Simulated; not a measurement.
# C3H7OSb at 2 levels of theory: results, times and hardware

C3H7OSb (SMILES C=[C]([SbH2])OC) has 12 atoms, and is taken here as neutral and with spin multiplicity 1. A geometry optimisation at the BHLYP-D4/def2-SVP level (117 basis functions) took 27 s, on 2 threads of an Intel Xeon 6975P-C (Granite Rapids). Every run below took under a minute.

Neighbour distances at the start include: C–Sb 2.18 Å, C–O 1.43 to 1.46 Å, C–C 1.29 Å, Sb–H 1.74 to 1.80 Å. Geometry optimisations, computed with an electronic-structure code. Settings: def2-SVP (117 functions); core potential.

| Method | Energy (hartree) | Dipole (D) | Wall time | Hardware |
| --- | --- | --- | --- | --- |
| BLYP | −433.65602 | 1.32 | 22 s | 2 threads, AMD EPYC 9R45 (Zen 5) |
| BHLYP-D4 | −433.61211 | 1.59 | 27 s | 2 threads, Intel Xeon 6975P-C (Granite Rapids) |

No cost ratio is given, since the runs differ in hardware and settings.

The BHLYP-D4 run was launched with `dft run input.yaml --threads 2 --pin off --max-ram 3072MiB --backend cpu --events-out ev --progress --plain --runs-dir out`.

Each time is the wall time of a single run on a shared host, where other jobs can slow it. The times of the program are those of a development build of December 2026. Unless noted, its times include a search for a lower state from other starts. Results belong to these settings; their convergence is not shown here.
